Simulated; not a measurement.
# The cost of calculations on C3H5BrO

C3H5BrO (SMILES CC1OC1Br) has 10 atoms, and is taken here as neutral and with spin multiplicity 3, which need not be its ground state. A run at the RPA@PBE/cc-pVTZ-DK level (233 basis functions) took 22 s, on 4 threads of an AMD EPYC 9R45 (Zen 5). Every run below took under a minute.

Neighbour distances: C–Br 1.92 Å, C–O 1.38 to 1.44 Å, C–C 1.45 to 1.49 Å, C–H 1.09 Å. Single points, computed with an electronic-structure code. Settings: unrestricted. Hardware for each run: 4 threads of an AMD EPYC 9R45 (Zen 5).
- MP2 (def2-SVP, 113 functions; 13 frozen orbitals; scalar-relativistic; also forces): 9.5 s; energy −2788.65215 hartree, correlation energy −0.80776 hartree
- RPA@PBE (cc-pVTZ-DK, 233 functions; 13 frozen orbitals): 22 s; energy −2797.20804 hartree, correlation energy −1.55562 hartree

No cost ratio is given, since the runs differ in settings.

The RPA@PBE/cc-pVTZ-DK run was launched with `dft run in.yaml --threads 4 --pin off --events-out ev --progress --plain --max-ram 10444MiB`.

Times are wall-clock times, each measured once on a shared host, where other jobs can slow it. The times of the program are those of a development build of December 2026. Unless noted, its times include a search for a lower state from other starts. Results belong to these settings; their convergence is not shown here.
